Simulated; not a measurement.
# Timings for C6H3ClSe: r²SCAN, CCSD(T) and more

C6H3ClSe (SMILES C#Cc1c[se]cc1Cl) has 11 atoms, and is taken here as neutral and with spin multiplicity 1. A run at the CCSD(T)/def2-SVP level (149 basis functions) finished in 2.0 min, on 2 threads of an Intel Xeon at 2.5 GHz (Skylake/Cascade Lake). Every run below took under five minutes.

Neighbour distances: C–Se 1.86 to 1.87 Å, C–Cl 1.73 Å, C–C 1.23 to 1.45 Å, C–H 1.08 to 1.10 Å. Single points, computed with an electronic-structure code. Each one ran with 2 threads of an Intel Xeon at 2.5 GHz (Skylake/Cascade Lake).

| Method | Basis | Energy (hartree) | Correlation energy (hartree) | Wall time | Notes |
| --- | --- | --- | --- | --- | --- |
| MP2 | def2-TZVPP (318 functions) | −3089.68116 | −1.39396 | 56 s | 20 frozen orbitals |
| CCSD(T) | def2-SVP (149 functions) | −3088.79903 | −1.22349 | 2.0 min | 20 frozen orbitals |

No ratio is drawn from the two times, since the runs differ in settings.

Another geometry was used too. Neighbour distances: C–Se 1.85 Å, C–Cl 1.72 Å, C–C 1.20 to 1.43 Å, C–H 1.05 to 1.08 Å. Single point, run with an electronic-structure code. Settings: def2-SVP (149 functions); no search from other starts. r²SCAN-D4 took 6.3 s on 2 threads of an Intel Xeon at 2.5 GHz (Skylake/Cascade Lake). Result: energy −3091.33186 hartree, HOMO–LUMO gap 4.09 eV.

The CCSD(T)/def2-SVP run was launched with `dft run input.yaml --threads 2 --pin off --max-ram 5220MiB --events-out events.jsonl --progress --plain --runs-dir runs`.

Each time is the wall time of a single run on a host shared with other jobs, which makes it rough. The program was a development build of December 2026, and later builds may differ in speed. Unless noted, its times include a search for a lower state from other starts. Results belong to these settings; their convergence is not shown here.
